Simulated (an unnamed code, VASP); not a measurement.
How long does r²SCANh take for MgSi16C16?

The system is a supercell of composition MgSi16C16 with a charge of +1 per cell. A run at the r²SCANh level (33 atoms, 1×1×1 shifted k mesh) took 11 min in VASP, with 1 MPI rank on an AMD EPYC (Zen 5).

Cell: 33 atoms, edges of 6.188, 6.188 and 10.129 Å, angles of 90°, 90° and 120°, 10.18 Å³ per atom. Single points with forces, run with the unnamed code. Settings: a 1×1×1 shifted k mesh; spin-polarised; total moment held. Each one ran with 8 threads of an Intel Xeon Platinum 8488C (Sapphire Rapids).

Method  Basis                         Gap (eV)  Largest force (eV/Å)  Net moment (μB)
LDA     PAW (an earlier set), 420 eV  0.14      0.113                 1.00
PBE     PAW (an earlier set), 550 eV  0.28      0.017                 1.00
r²SCAN  PAW (an earlier set), 500 eV  0.34      0.120                 1.00

No ratio to PBE is drawn for r²SCAN, since the runs differ in settings.

Cell: 33 atoms, edges of 6.188, 6.188 and 10.129 Å, angles of 90°, 90° and 120°, 10.18 Å³ per atom. Its atoms' positions may differ from those above. Single points with forces, stress and populations, computed with VASP 6.6.1. Settings: a 1×1×1 shifted k mesh; spin-polarised; symmetry off; total moment held. Hardware for each run: 1 MPI rank on an AMD EPYC (Zen 5).

Method   Basis                    Largest force (eV/Å)  Net moment (μB)  Wall time  Notes
PBE      PAW (C, Mg, Si), 520 eV  8.219                 1.00             2.0 min    also fields on a grid
r²SCANh  PAW (C, Mg, Si), 580 eV  8.381                 1.00             11 min     PRECFOCK = Fast

No ratio is drawn from the two times, since the runs differ in settings. The forces show that the atoms are well away from equilibrium. The time of r²SCANh includes a first step with PBE, which took 1.8 min.

Each step of the r²SCANh run was launched with:
    mpirun -np 1 vasp_std > vasp.out

Each time is the wall time of a single run on a host shared with other jobs, which makes it rough. Gaps lie between the cell's highest filled and lowest empty level on the k mesh. The 1×1×1 mesh is coarse, and a denser one would cost more. The results hold for the settings shown, and need not be converged.
